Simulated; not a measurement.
# Timings for C2H6B2: PBE, CCSD(T) and more

C2H6B2 has 10 atoms, and is taken here as neutral and with spin multiplicity 1. A run at the CCSD(T)/def2-TZVPP level (208 basis functions) finished in 76 s, on 2 threads of an Arm Neoverse V2. Every run below took under five minutes.

Neighbour distances: B–C 1.45 to 1.53 Å, B–B 1.88 Å, C–H 1.08 to 1.09 Å, B–H 1.21 to 1.40 Å. Single points, run with an electronic-structure code. Settings: def2-TZVPP (208 functions). Each one ran with 2 threads of an Arm Neoverse V2.
- PBE-D4: 2.3 s; energy −129.25884 hartree
- r²SCAN-D4: 4.4 s; energy −129.36407 hartree
- B3LYP-D4: 2.8 s; energy −129.47394 hartree
- PBE0-D4: 2.7 s; energy −129.27444 hartree, HOMO–LUMO gap 3.40 eV
- ωB97M-V: 8.5 s; energy −129.36108 hartree
- CCSD(T) (4 frozen orbitals): 76 s; energy −129.12122 hartree, correlation energy −0.62441 hartree

At the same numerical settings on the same kind of machine, r²SCAN-D4 took about 2.0 times as long as PBE-D4, ωB97M-V about 3.8 times and CCSD(T) about 34 times.

The CCSD(T) run was launched with `dft run in.yaml --threads 2 --pin off --events-out ev --progress --plain --max-ram 4352MiB`.

Each time is the wall time of a single run on a host shared with other jobs, which makes it rough. The program was a development build of December 2026, and later builds may differ in speed. Unless noted, its times include a search for a lower state from other starts. The results hold for the settings shown, and need not be converged.
